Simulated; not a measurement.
# C7H5FeN2O2 at 8 levels of theory: results, times and hardware

C7H5FeN2O2 has 17 atoms, and is taken here with a charge of +1 and with spin multiplicity 3, which need not be its ground state. A run at the RPA@PBE/def2-TZVP level (416 basis functions) finished in 6.5 s, on one NVIDIA H100 GPU and 2 threads of an AMD EPYC 7R13 (Zen 3), building on an earlier run. Every run below took under a minute.

Neighbour distances include: Fe–N 2.30 Å, Fe–C 1.84 to 2.26 Å, C–O 1.15 Å, N–N 1.11 Å. Single points, computed with an electronic-structure code. Settings: unrestricted; no search from other starts.

| Method | Basis | Energy (hartree) | Correlation energy (hartree) | Wall time | Hardware | Notes |
| --- | --- | --- | --- | --- | --- | --- |
| PBE-D4 | def2-TZVP (416 functions) | −1792.64179 | – | 3.6 s | 1 × NVIDIA H100 + 2 threads, AMD EPYC 7R13 (Zen 3) | density fitting; started from an earlier run |
| r²SCAN-D4 | def2-TZVP (416 functions) | −1793.16139 | – | 4.9 s | 1 × NVIDIA H100 + 2 threads, AMD EPYC 7R13 (Zen 3) | density fitting; started from an earlier run |
| HF | STO-3G (78 functions) | −1768.59364 | – | 12 s | 2 threads, AMD EPYC 7R13 (Zen 3) |  |
| LC-ωPBE | def2-TZVP (416 functions) | −1792.86145 | – | 9.0 s | 1 × NVIDIA H100 + 2 threads, AMD EPYC 7R13 (Zen 3) | density fitting; started from an earlier run |
| PBE0-D4 | def2-TZVP (416 functions) | −1792.60700 | – | 4.0 s | 1 × NVIDIA H100 + 2 threads, AMD EPYC 7R13 (Zen 3) | density fitting; started from an earlier run |
| r²SCANh-D4 | def2-TZVP (416 functions) | −1793.09446 | – | 7.0 s | 1 × NVIDIA H100 + 2 threads, AMD EPYC 7R13 (Zen 3) | density fitting; started from an earlier run |
| PBE-QIDH | def2-TZVP (416 functions) | −1792.34353 | – | 7.0 s | 1 × NVIDIA H100 + 2 threads, AMD EPYC 7R13 (Zen 3) | 16 frozen orbitals; density fitting; started from an earlier run |
| RPA@PBE | def2-TZVP (416 functions) | −1792.51123 | −3.80356 | 6.5 s | 1 × NVIDIA H100 + 2 threads, AMD EPYC 7R13 (Zen 3) | 16 frozen orbitals; started from an earlier run |

No ratio to PBE-D4/def2-TZVP is drawn for the higher levels, because of different settings or a start from an earlier run. ⟨S²⟩ of the unrestricted determinant reaches 3.55, against 2.00 for a pure spin state.

The RPA@PBE/def2-TZVP run was launched with `dft run in.yaml --threads 2 --pin off --events-out ev --progress --plain --max-ram 22528MiB --backend cuda --devices 0, --max-vram 18GiB`.

Times are wall-clock times, each measured once on a shared host, where other jobs can slow it. Other jobs may have used the GPU too. The times of the program are those of a development build of December 2026. The results hold for the settings shown, and need not be converged.
